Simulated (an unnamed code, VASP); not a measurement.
K2MgH4: results and run times by method

The system is a crystal of composition K2MgH4. A run at the HSE06 level (7 atoms, 6×6×6 k mesh) needed 1.8 min in the unnamed code, on one NVIDIA H100 GPU and 2 threads of an AMD EPYC 7R13 (Zen 3).

Cell: 7 atoms, space group I4/mmm, edges of 7.337 Å, angles of 148.3°, 148.3° and 45.5°, 15.55 Å³ per atom. Single points with forces and stress, run with the unnamed code. Settings: no spin polarisation.

Method  Basis        k mesh    Gap (eV)  Pressure (GPa)  Largest force (eV/Å)  Wall time  Hardware                                            Notes
PBE     PAW, 420 eV  10×10×10  3.50      0.6             0.025                 8.0 s      2 threads, AMD EPYC 7R13 (Zen 3)                    also bands on a path
r²SCAN  PAW, 500 eV  8×8×8     4.08      0.0             0.004                 7.1 s      2 threads, Arm Neoverse V2
HSE06   PAW, 420 eV  6×6×6     4.58      0.2             0.007                 1.8 min    1 × NVIDIA H100 + 2 threads, AMD EPYC 7R13 (Zen 3)  also bands on a path and fields on a grid
PBE0    PAW, 420 eV  6×6×6     5.30      0.2             0.007                 3.5 min    1 × NVIDIA H100 + 2 threads, AMD EPYC 7R13 (Zen 3)  also bands on a path and fields on a grid

No ratio to PBE is drawn for r²SCAN, HSE06 or PBE0, since the runs differ in hardware and settings.

Starting cell: 7 atoms, space group I4/mmm, edges of 7.371 Å, angles of 148.2°, 148.2° and 45.6°, 15.82 Å³ per atom. Relaxation of cell and atoms, computed with VASP 6.6.1. Settings: plane waves to 600 eV with PAW (H, K_sv, Mg); an 8×8×8 k mesh; no spin polarisation. Result: relaxed volume 15.52 Å³/atom, gap 4.07 eV.

Each step of the r²SCAN (VASP) run was launched with:
    mpirun -np 1 vasp_std > vasp.out

Each time is the wall time of a single run on a shared host, where other jobs can slow it. Other jobs may have used the GPU too. The unnamed code was a development build of December 2026, and later builds may differ in speed. Gaps are read on the k mesh, which can miss the band edges. The results hold for the settings shown, and need not be converged.
